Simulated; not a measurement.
# The cost of calculations on C4H9FSSi

C4H9FSSi (SMILES C=C(CCF)S[SiH3]) has 16 atoms, and is taken here as neutral and with spin multiplicity 1. A run at the r²SCAN-D4/def2-SVP level (151 basis functions) finished in 2.4 s, on 4 threads of an Arm Neoverse V1.

Neighbour distances include: Si–S 2.15 Å, C–S 1.78 Å, C–F 1.37 Å, C–C 1.32 to 1.53 Å. Single points, run with an electronic-structure code. Each run used 4 threads of an Arm Neoverse V1.
- r²SCAN-D4 (def2-SVP, 151 functions; no search from other starts): 2.4 s; energy −944.75195 hartree
- HF (STO-3G, 52 functions): 0.22 s; energy −931.66137 hartree

No cost ratio is given, since the runs differ in settings.

The r²SCAN-D4/def2-SVP run was launched with `dft run input.yaml --threads 4 --pin off --max-ram 7830MiB --events-out events.jsonl --progress --plain --runs-dir runs`.

Each time is the wall time of a single run on a host shared with other jobs, which makes it rough. The times of the program are those of a development build of December 2026. Unless noted, its times include a search for a lower state from other starts. Results belong to these settings; their convergence is not shown here.
